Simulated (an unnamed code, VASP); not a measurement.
# CdSiSb2: PBEsol and r²SCAN

The system is a crystal of composition CdSiSb2. A relaxation of cell and atoms at the r²SCAN+rVV10 level (4 atoms, 8×8×8 k mesh) needed 88 s in the unnamed code, on 2 threads of an AMD EPYC 7R13 (Zen 3).

Starting cell: 4 atoms, space group R-3m, edges of 7.613 Å, angles of 29.6°, 23.76 Å³ per atom. Relaxation of cell and atoms, run with the unnamed code. Further output: fields on a grid. Settings: plane waves to 500 eV with PAW; an 8×8×8 k mesh; no spin polarisation. r²SCAN+rVV10 took 88 s on 2 threads of an AMD EPYC 7R13 (Zen 3). Result: relaxed volume 24.11 Å³/atom, no gap.

The cell is the same as at the start above. Single point with forces and stress, run with VASP 6.6.1. Settings: plane waves to 500 eV with PAW (Cd, Sb, Si); a 6×6×6 k mesh; no spin polarisation; PBEsol. Result: no gap, pressure 0.2 GPa, largest force 0.007 eV/Å.

The r²SCAN+rVV10 run was launched with `dft run input.yaml --threads 2 --pin off --max-ram 18432MiB --backend cpu --events-out ev --progress --plain --runs-dir out`.

Times are wall-clock times, each measured once on a host shared with other jobs, which makes it rough. The unnamed code was a development build of December 2026, and later builds may differ in speed. The results hold for the settings shown, and need not be converged.
